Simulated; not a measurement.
# How long does CCSD(T) take for CH4AlBS?

CH4AlBS has 8 atoms, and is taken here as neutral and with spin multiplicity 1. A run at the CCSD(T)/def2-TZVPP level (202 basis functions) needed 53 s, on 2 threads of an Arm Neoverse V1.

Neighbour distances include: C–S 1.76 Å, Al–C 2.18 Å, Al–B 1.95 Å, B–C 1.47 Å. Single points, run with an electronic-structure code. Settings: def2-TZVPP (202 functions). Each one ran with 2 threads of an Arm Neoverse V1.

| Method | Energy (hartree) | Correlation energy (hartree) | HOMO–LUMO gap (eV) | Wall time | Notes |
| --- | --- | --- | --- | --- | --- |
| PBE-D4 | −705.55862 | – | – | 3.3 s |  |
| r²SCAN-D4 | −705.85915 | – | – | 6.5 s |  |
| B3LYP-D4 | −706.01041 | – | – | 3.6 s |  |
| PBE0-D4 | −705.61928 | – | 4.66 | 4.4 s |  |
| ωB97M-V | −705.87646 | – | – | 12 s |  |
| CCSD(T) | −704.88063 | −0.59980 | – | 53 s | 12 frozen orbitals |

On like hardware and at like settings, r²SCAN-D4 took about 2.0 times as long as PBE-D4, ωB97M-V about 3.7 times and CCSD(T) about 16 times.

The CCSD(T) run was launched with `dft run in.yaml --threads 2 --pin off --events-out ev --progress --plain --max-ram 4352MiB`.

Each time is the wall time of a single run on a shared host, where other jobs can slow it. The program was a development build of December 2026, and later builds may differ in speed. Unless noted, its times include a search for a lower state from other starts. The results hold for the settings shown, and need not be converged.
